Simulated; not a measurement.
TlInO3 at 2 levels of theory: results, times and hardware

The system is a crystal of composition TlInO3. A run at the r²SCAN level (10 atoms, 10×10×10 k mesh) needed 8.3 min, on 1 thread of an Arm Neoverse V2. Every run below took under ten minutes.

Cell: 10 atoms, space group Imma, edges of 5.889 Å, angles of 120.3°, 86.7° and 123.6°, 13.98 Å³ per atom. Single points with forces, stress, bands on a path, DOS, Bader charges, populations and fields on a grid, run with an electronic-structure code. Settings: a 10×10×10 k mesh; no spin polarisation. Hardware for each run: 1 thread of an Arm Neoverse V2.

Method  Basis        Gap (eV)  Pressure (GPa)  Largest force (eV/Å)  Wall time
PBE     PAW, 420 eV  none      0.0             0.006                 5.3 min
r²SCAN  PAW, 500 eV  none      −5.9            0.126                 8.3 min

No cost ratio is given, since the runs differ in settings.

The r²SCAN run was launched with:
    dft run input.yaml --threads 1 --pin off --max-ram 2560MiB --backend cpu --events-out ev --progress --plain --runs-dir out

Times are wall-clock times, each measured once on a host shared with other jobs, which makes it rough. The program was a development build of December 2026, and later builds may differ in speed. The results hold for the settings shown, and need not be converged.
